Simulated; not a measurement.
The cost of calculations on HfGe

The system is a crystal of composition HfGe. A run at the r²SCAN level (4 atoms, 10×10×10 k mesh) needed 44 s, on 1 thread of an Intel Xeon 6975P-C (Granite Rapids). Every run below took under five minutes.

Cell: 4 atoms, space group Cmcm, edges of 5.383, 5.383 and 3.895 Å, angles of 90°, 90° and 139.1°, 18.47 Å³ per atom. Single points with forces and stress, run with an electronic-structure code. Settings: a 10×10×10 k mesh; no spin polarisation. Each one ran with 1 thread of an Intel Xeon 6975P-C (Granite Rapids).

Method  Basis        Gap (eV)  Pressure (GPa)  Largest force (eV/Å)  Wall time  Notes
PBE     PAW, 420 eV  none      0.0             0.007                 66 s       also bands on a path, DOS, Bader charges, populations and fields on a grid
r²SCAN  PAW, 500 eV  none      −2.6            0.028                 44 s

No cost ratio is given, since the runs differ in settings.

The r²SCAN run was launched with:
    dft run input.yaml --threads 1 --pin off --max-ram 2560MiB --backend cpu --events-out ev --progress --plain --runs-dir out

Each time is the wall time of a single run on a host shared with other jobs, which makes it rough. The times of the program are those of a development build of December 2026. Results belong to these settings; their convergence is not shown here.
